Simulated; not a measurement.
# Timings for LaRuGe3: PBE, r²SCAN and more

The system is a crystal of composition LaRuGe3. A relaxation of cell and atoms at the r²SCAN level (5 atoms, 10×10×10 k mesh) needed 68 s, on 8 threads of an Arm Neoverse V2. Every run below took under five minutes.

Starting cell: 5 atoms, space group I4mm, edges of 5.982 Å, angles of 136.3°, 136.3° and 63.5°, 20.16 Å³ per atom. Relaxations of cell and atoms, computed with an electronic-structure code. Settings: a 10×10×10 k mesh; no spin polarisation.
- PBE (plane waves to 420 eV with PAW): 38 s on 8 threads of an Intel Xeon Platinum 8259CL (Cascade Lake); relaxed volume 20.29 Å³/atom, no gap
- PBEsol (plane waves to 420 eV with PAW): 25 s on 8 threads of an Intel Xeon 6975P-C (Granite Rapids); relaxed volume 19.47 Å³/atom, no gap
- r²SCAN (plane waves to 500 eV with PAW): 68 s on 8 threads of an Arm Neoverse V2; relaxed volume 19.96 Å³/atom, no gap

No ratio to PBE is drawn for r²SCAN, since the runs differ in hardware and settings.

The r²SCAN run was launched with `dft run input.yaml --threads 8 --pin off --max-ram 14336MiB --backend cpu --events-out ev --progress --plain --runs-dir out`.

Times are wall-clock times, each measured once on a host shared with other jobs, which makes it rough. The times of the program are those of a development build of December 2026. The results hold for the settings shown, and need not be converged.
